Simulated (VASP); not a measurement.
# The cost of calculations on Sn6GeO16

The system is a supercell of composition Sn6GeO16 with a charge of −4 per cell. A run at the r²SCANh level (23 atoms, 1×1×1 k mesh) took 6.4 min in VASP, with 1 MPI rank on an Intel Xeon.

Cell: 23 atoms, edges of 6.827, 6.827 and 6.476 Å, angles of 90°, 13.12 Å³ per atom. Single points with forces and stress, run with VASP 6.6.1. Settings: a 1×1×1 k mesh; no spin polarisation. Hardware for each run: 1 MPI rank on an Intel Xeon.

| Method | Basis | Largest force (eV/Å) | Wall time | Notes |
| --- | --- | --- | --- | --- |
| PBE | PAW (Ge_d, O, Sn_d), 520 eV | 0.109 | 57 s |  |
| r²SCANh | PAW (Ge_d, O, Sn_d), 580 eV | 0.665 | 6.4 min | PRECFOCK = Fast |

No ratio is drawn from the two times, since the runs differ in settings. The time of r²SCANh includes a first step with PBE, which took 55 s.

Each step of the r²SCANh run was launched with `mpirun -np 1 vasp_gam > vasp.out`.

Each time is the wall time of a single run on a shared host, where other jobs can slow it. The 1×1×1 mesh is coarse, and a denser one would cost more. Results belong to these settings; their convergence is not shown here.
